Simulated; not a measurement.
# Timings for C3H3F: r²SCAN and PBE0

C3H3F (SMILES C#CCF) has 7 atoms, and is taken here as neutral and with spin multiplicity 3, which need not be its ground state. A run at the PBE0/def2-TZVPD level (178 basis functions) finished in 2.4 min, on 1 thread of an AMD EPYC (Zen 3).

Neighbour distances: C–F 1.38 Å, C–C 1.21 to 1.46 Å, C–H 1.07 to 1.11 Å. Single point, computed with an electronic-structure code. Settings: def2-TZVPD (178 functions); unrestricted. PBE0 took 2.4 min on 1 thread of an AMD EPYC (Zen 3). Result: energy −215.53744 hartree.

Another geometry was used too. Neighbour distances: C–F 1.38 Å, C–C 1.20 to 1.45 Å, C–H 1.05 to 1.10 Å. Single point, computed with an electronic-structure code. Settings: def2-SVP (71 functions); unrestricted; no search from other starts. r²SCAN-D4 took 17 s on 1 thread of an AMD EPYC (Zen 3). Result: energy −215.39624 hartree.

The PBE0/def2-TZVPD run was launched with `dft run input.yaml --threads 1 --pin off --max-ram 2610MiB --events-out events.jsonl --progress --plain --runs-dir runs`.

Each time is the wall time of a single run on a shared host, where other jobs can slow it. The program was a development build of December 2026, and later builds may differ in speed. Unless noted, its times include a search for a lower state from other starts. Results belong to these settings; their convergence is not shown here.
